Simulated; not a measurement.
# C5H8SeSi: results and run times by method

C5H8SeSi (SMILES C[SiH2]c1cc[se]c1) has 15 atoms, and is taken here as neutral and with spin multiplicity 1. A run at the CCSD(T)/def2-SVP level (160 basis functions) needed 62 s, on 4 threads of an Arm Neoverse V1. Every run below took under five minutes.

Neighbour distances include: C–Se 1.87 Å, Si–C 1.88 to 1.89 Å, C–C 1.38 to 1.44 Å, Si–H 1.51 Å. Single points, computed with an electronic-structure code. Each one ran with 4 threads of an Arm Neoverse V1.
- PBE0 (def2-SVPD, 229 functions; also forces): 9.6 s; energy −2885.22832 hartree, HOMO–LUMO gap 6.05 eV, dipole 0.75 D
- MP2 (def2-TZVPP, 357 functions; 19 frozen orbitals): 16 s; energy −2884.05454 hartree, correlation energy −1.21713 hartree
- CCSD(T) (def2-SVP, 160 functions; 19 frozen orbitals): 62 s; energy −2883.32679 hartree, correlation energy −1.10316 hartree

No ratio to PBE0/def2-SVPD is drawn for MP2/def2-TZVPP or CCSD(T)/def2-SVP, since the runs differ in settings.

Another geometry was used too. Neighbour distances include: C–Se 1.85 to 1.86 Å, Si–C 1.88 to 1.90 Å, C–C 1.35 to 1.42 Å, Si–H 1.47 Å. Single point, computed with an electronic-structure code. Settings: def2-SVP (160 functions); no search from other starts. r²SCAN-D4 took 4.2 s on 4 threads of an Arm Neoverse V1. Result: energy −2885.71026 hartree.

The CCSD(T)/def2-SVP run was launched with `dft run input.yaml --threads 4 --pin off --max-ram 7830MiB --events-out events.jsonl --progress --plain --runs-dir runs`.

Each time is the wall time of a single run on a shared host, where other jobs can slow it. The program was a development build of December 2026, and later builds may differ in speed. Unless noted, its times include a search for a lower state from other starts. Results belong to these settings; their convergence is not shown here.
